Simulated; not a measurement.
# How long does r²SCAN take for C5H7NS2?

C5H7NS2 (SMILES CSSC1(C#N)CC1) has 15 atoms, and is taken here as neutral and with spin multiplicity 1. A run at the r²SCAN-D4/def2-SVP level (155 basis functions) needed 2.4 s, on 4 threads of an Arm Neoverse V1.

Neighbour distances include: S–S 2.02 Å, C–S 1.83 Å, C–N 1.14 Å, C–C 1.42 to 1.51 Å. Single points, computed with an electronic-structure code. Each run used 4 threads of an Arm Neoverse V1.

| Method | Basis | Energy (hartree) | Wall time | Notes |
| --- | --- | --- | --- | --- |
| r²SCAN-D4 | def2-SVP (155 functions) | −1045.19689 | 2.4 s | no search from other starts |
| HF | STO-3G (55 functions) | −1031.15003 | 0.26 s |  |

No ratio is drawn from the two times, since the runs differ in settings.

The r²SCAN-D4/def2-SVP run was launched with `dft run input.yaml --threads 4 --pin off --max-ram 7830MiB --events-out events.jsonl --progress --plain --runs-dir runs`.

Each time is the wall time of a single run on a shared host, where other jobs can slow it. The program was a development build of December 2026, and later builds may differ in speed. Unless noted, its times include a search for a lower state from other starts. The results hold for the settings shown, and need not be converged.
